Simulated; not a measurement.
# The cost of calculations on C2H6Cl2Ti

C2H6Cl2Ti (SMILES [CH3][Ti]([CH3])([Cl])[Cl]) has 11 atoms, and is taken here as neutral and with spin multiplicity 1. A run at the CCSD(T)/def2-TZVPP level (294 basis functions) finished in 3.8 min, on 4 threads of an Intel Xeon 6975P-C (Granite Rapids). Every run below took under five minutes.

Neighbour distances: Ti–Cl 2.19 Å, Ti–C 2.03 Å, C–H 1.09 Å. Single points, run with an electronic-structure code. Each run used 4 threads of an Intel Xeon 6975P-C (Granite Rapids).

| Method | Basis | Energy (hartree) | Correlation energy (hartree) | HOMO–LUMO gap (eV) | Dipole (D) | Wall time | Notes |
| --- | --- | --- | --- | --- | --- | --- | --- |
| BLYP-D4 | def2-TZVPP (294 functions) | −1849.89200 | – | 3.33 | – | 1.9 s |  |
| revPBE-D4 | def2-TZVPP (294 functions) | −1849.62914 | – | 3.36 | – | 1.9 s |  |
| B97M-V | def2-TZVPP (294 functions) | −1849.44701 | – | 4.04 | – | 7.0 s |  |
| r²SCAN-D4 | def2-TZVPP (294 functions) | −1849.76042 | – | 3.83 | 1.89 | 3.9 s | also forces |
| HF | aug-cc-pVDZ (213 functions) | −1853.00406 | – | – | 2.27 | 4.3 s | scalar-relativistic; also forces |
| CAM-B3LYP-D4 | def2-TZVPP (294 functions) | −1849.89692 | – | 8.54 | – | 3.9 s |  |
| HSE06-D4 | def2-TZVPP (294 functions) | −1849.25489 | – | 5.18 | – | 3.4 s |  |
| PBE0-D4 | def2-TZVPP (294 functions) | −1849.28416 | – | 5.97 | – | 3.0 s |  |
| B2PLYP | def2-TZVPP (294 functions) | −1849.38322 | – | – | – | 6.0 s | 17 frozen orbitals |
| MP2 | def2-QZVPP (527 functions) | −1848.12753 | −1.27247 | – | – | 21 s | 17 frozen orbitals |
| RPA@PBE | def2-TZVPP (294 functions) | −1848.62438 | −1.91624 | – | – | 4.8 s | 17 frozen orbitals |
| CCSD(T) | def2-TZVPP (294 functions) | −1848.10013 | −1.28959 | – | – | 3.8 min | 17 frozen orbitals |

At the same numerical settings on the same kind of machine, B2PLYP/def2-TZVPP took about 3.2 times as long as BLYP-D4/def2-TZVPP, RPA@PBE/def2-TZVPP about 2.6 times and CCSD(T)/def2-TZVPP about 120 times. No ratio to BLYP-D4/def2-TZVPP is drawn for r²SCAN-D4/def2-TZVPP or MP2/def2-QZVPP, since the runs differ in settings.

The CCSD(T)/def2-TZVPP run was launched with `dft run in.yaml --threads 4 --pin off --events-out ev --progress --plain --max-ram 11315MiB`.

Times are wall-clock times, each measured once on a shared host, where other jobs can slow it. The times of the program are those of a development build of December 2026. Unless noted, its times include a search for a lower state from other starts. The results hold for the settings shown, and need not be converged.
